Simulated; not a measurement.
What LDA and CCSD(T) cost for C3H4Zn

C3H4Zn (SMILES C=C=[CH][ZnH]) has 8 atoms, and is taken here as neutral and with spin multiplicity 1. A run at the CCSD(T)/def2-TZVPP level (213 basis functions) took 90 s, on 2 threads of an AMD EPYC 7B13 (Zen 3).

Neighbour distances: Zn–C 1.93 Å, C–C 1.30 to 1.31 Å, Zn–H 1.54 Å, C–H 1.08 to 1.09 Å. Single points, run with an electronic-structure code. Each run used 2 threads of an AMD EPYC 7B13 (Zen 3).

Method        Basis                       Energy (hartree)  Correlation energy (hartree)  HOMO–LUMO gap (eV)  Dipole (D)  Wall time  Notes
LDA           def2-TZVPP (213 functions)  −1892.09667       –                             4.22                –           1.5 s
revPBE-D4     def2-TZVPP (213 functions)  −1895.95459       –                             4.26                –           2.4 s
B97M-V        def2-TZVPP (213 functions)  −1895.73718       –                             4.56                –           9.0 s
r²SCAN-D4     def2-TZVPP (213 functions)  −1896.00098       –                             4.69                0.35        5.5 s      also forces
CAM-B3LYP-D4  def2-TZVPP (213 functions)  −1896.13349       –                             8.21                –           3.6 s
HSE06-D4      def2-TZVPP (213 functions)  −1895.68373       –                             5.34                –           4.0 s
PBE0-D4       def2-TZVPP (213 functions)  −1895.69255       –                             6.10                –           3.7 s
B2PLYP        def2-TZVPP (213 functions)  −1895.69802       –                             –                   –           6.5 s      12 frozen orbitals
MP2           def2-QZVPP (391 functions)  −1894.79197       −1.05063                      –                   –           20 s       12 frozen orbitals
RPA@PBE       def2-TZVPP (213 functions)  −1895.05575       −1.42739                      –                   –           6.0 s      12 frozen orbitals
CCSD(T)       def2-TZVPP (213 functions)  −1894.69700       −1.00182                      –                   –           90 s       12 frozen orbitals

With matching settings and hardware, B2PLYP/def2-TZVPP took about 4.3 times as long as LDA/def2-TZVPP, RPA@PBE/def2-TZVPP about 4.0 times and CCSD(T)/def2-TZVPP about 60 times. No ratio to LDA/def2-TZVPP is drawn for r²SCAN-D4/def2-TZVPP or MP2/def2-QZVPP, since the runs differ in settings.

Neighbour distances at the start: Zn–C 1.93 Å, C–C 1.32 Å, Zn–H 1.54 Å, C–H 1.10 to 1.11 Å. Geometry optimisations, run with an electronic-structure code. Settings: def2-TZVP (165 functions).

Method     Energy (hartree)  Dipole (D)  Wall time  Hardware
r²SCAN-D4  −1895.99892       0.37        1.9 min    1 thread, Arm Neoverse V1
PBE0-D4    −1895.69064       0.40        63 s       1 thread, Arm Neoverse V2

No cost ratio is given, since the runs differ in hardware.

The CCSD(T)/def2-TZVPP run was launched with:
    dft run in.yaml --threads 2 --pin off --events-out ev --progress --plain --max-ram 4352MiB

Each time is the wall time of a single run on a host shared with other jobs, which makes it rough. The program was a development build of December 2026, and later builds may differ in speed. Unless noted, its times include a search for a lower state from other starts. Results belong to these settings; their convergence is not shown here.
